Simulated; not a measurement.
# What PBE and MP2 cost for C2H8AgBr2N2

C2H8AgBr2N2 has 15 atoms, and is taken here as neutral and with spin multiplicity 2. A run at the MP2/def2-TZVP level (308 basis functions) finished in 18 s, on 6 threads of an Intel Xeon at 2.7 GHz, building on an earlier run. Every run below took under a minute.

Neighbour distances include: Ag–Br 2.51 Å, Ag–N 2.32 Å, C–N 1.47 Å, C–C 1.53 Å. Single points, computed with an electronic-structure code. Settings: unrestricted; no search from other starts. Hardware for each run: 6 threads of an Intel Xeon at 2.7 GHz.
- PBE-D4 (def2-TZVP, 308 functions; core potential; started from an earlier run): 11 s; energy −5485.00675 hartree
- r²SCAN-D4 (def2-TZVP, 308 functions; core potential; started from an earlier run): 14 s; energy −5485.91473 hartree
- HF (STO-3G, 91 functions): 2.6 s; energy −10423.08839 hartree
- CAM-B3LYP-D4 (def2-TZVP, 308 functions; core potential; started from an earlier run): 30 s; energy −5486.12401 hartree
- PBE0-D4 (def2-TZVP, 308 functions; core potential; started from an earlier run): 21 s; energy −5485.17759 hartree
- MP2 (def2-TZVP, 308 functions; 22 frozen orbitals; core potential; started from an earlier run): 18 s; energy −5482.18298 hartree, correlation energy −1.81590 hartree

No ratio to PBE-D4/def2-TZVP is drawn for the higher levels, because of a start from an earlier run.

The MP2/def2-TZVP run was launched with `dft run in.yaml --threads 6 --pin off --events-out ev --progress --plain --max-ram 7833MiB`.

Each time is the wall time of a single run on a shared host, where other jobs can slow it. The times of the program are those of a development build of December 2026. The results hold for the settings shown, and need not be converged.
